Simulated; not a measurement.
# What LDA and HSE06 cost for MnCu2SnSe2S2

The system is a crystal of composition MnCu2SnSe2S2. A run at the HSE06 level (16 atoms, 4×4×4 k mesh) took 62 min, on 8 threads of an Intel Xeon at 2.7 GHz.

Starting cell: 16 atoms, space group Cm, edges of 6.855, 6.855 and 8.001 Å, angles of 90°, 90° and 108.6°, 22.27 Å³ per atom. Relaxations of cell and atoms, run with an electronic-structure code.

| Method | Basis | k mesh | Relaxed volume (Å³/atom) | Gap (eV) | Wall time | Hardware | Notes |
| --- | --- | --- | --- | --- | --- | --- | --- |
| LDA | PAW, 420 eV | 4×4×4 | 19.61 | none | 4.1 min | 4 threads, Intel Xeon Platinum 8488C (Sapphire Rapids) | no spin polarisation |
| PBEsol | PAW, 420 eV | 4×4×4 | 20.26 | none | 5.1 min | 4 threads, Intel Xeon at 2.7 GHz | no spin polarisation |
| r²SCAN | PAW, 500 eV | 6×6×6 | 21.92 | 0.22 | 57 min | 4 threads, Intel Xeon Platinum 8488C (Sapphire Rapids) | spin-polarised; also populations and fields on a grid |

No ratio to LDA is drawn for r²SCAN, since the runs differ in settings.

Another cell: 16 atoms, space group Cm, edges of 6.751, 6.751 and 7.857 Å, angles of 90.1°, 89.9° and 109.1°, 21.15 Å³ per atom. Single points with forces, stress, bands on a path and populations, run with an electronic-structure code. Settings: plane waves to 420 eV with PAW; spin-polarised.

| Method | k mesh | Gap (eV) | Pressure (GPa) | Largest force (eV/Å) | Wall time | Hardware | Notes |
| --- | --- | --- | --- | --- | --- | --- | --- |
| PBEsol | 6×6×6 | none | 0.0 | 0.001 | 5.9 min | 4 threads, Intel Xeon 6975P-C (Granite Rapids) | also DOS and fields on a grid |
| HSE06 | 4×4×4 | 0.79 | 3.3 | 0.901 | 62 min | 8 threads, Intel Xeon at 2.7 GHz |  |

No ratio is drawn from the two times, since the runs differ in hardware and settings.

The HSE06 run was launched with `dft run input.yaml --threads 8 --pin off --max-ram 20480MiB --backend cpu --events-out ev --progress --plain --runs-dir out`.

Each time is the wall time of a single run on a shared host, where other jobs can slow it. The program was a development build of December 2026, and later builds may differ in speed. With spin, its times can include a search for a lower state. Gaps are read on the k mesh, which can miss the band edges. Some runs may not have reached the lowest state. Results belong to these settings; their convergence is not shown here.
